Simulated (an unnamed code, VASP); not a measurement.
# Timings for TaNiB2: PBE and r²SCAN

The system is a crystal of composition TaNiB2. A run at the r²SCAN level (16 atoms, 4×7×3 k mesh) took 23 min in VASP, with 1 MPI rank on an AMD EPYC (Zen 5).

Starting cell: 16 atoms, space group Pnma, edges of 6.041, 3.118 and 8.183 Å, angles of 90°, 9.63 Å³ per atom. Relaxation of cell and atoms, run with the unnamed code. Settings: plane waves to 420 eV with PAW; a 6×10×4 k mesh; no spin polarisation; PBE. Result: relaxed volume 9.63 Å³/atom, no gap.

Another cell: 16 atoms, space group Pnma, edges of 6.041, 3.104 and 8.171 Å, angles of 90°, 9.58 Å³ per atom. Single point with forces, stress and fields on a grid, run with VASP 6.6.1. Settings: plane waves to 660 eV with PAW (B, Ni, Ta_pv); a 4×7×3 k mesh; no spin polarisation. r²SCAN took 23 min with 1 MPI rank on an AMD EPYC (Zen 5). Result: no gap, pressure 0.1 GPa, largest force 2.291 eV/Å.

The forces show that the atoms are well away from equilibrium. The time of r²SCAN includes a first step with PBE, which took 7.6 min.

Each step of the r²SCAN run was launched with `mpirun -np 1 vasp_std > vasp.out`.

Each time is the wall time of a single run on a host shared with other jobs, which makes it rough. The unnamed code was a development build of December 2026. The results hold for the settings shown, and need not be converged.
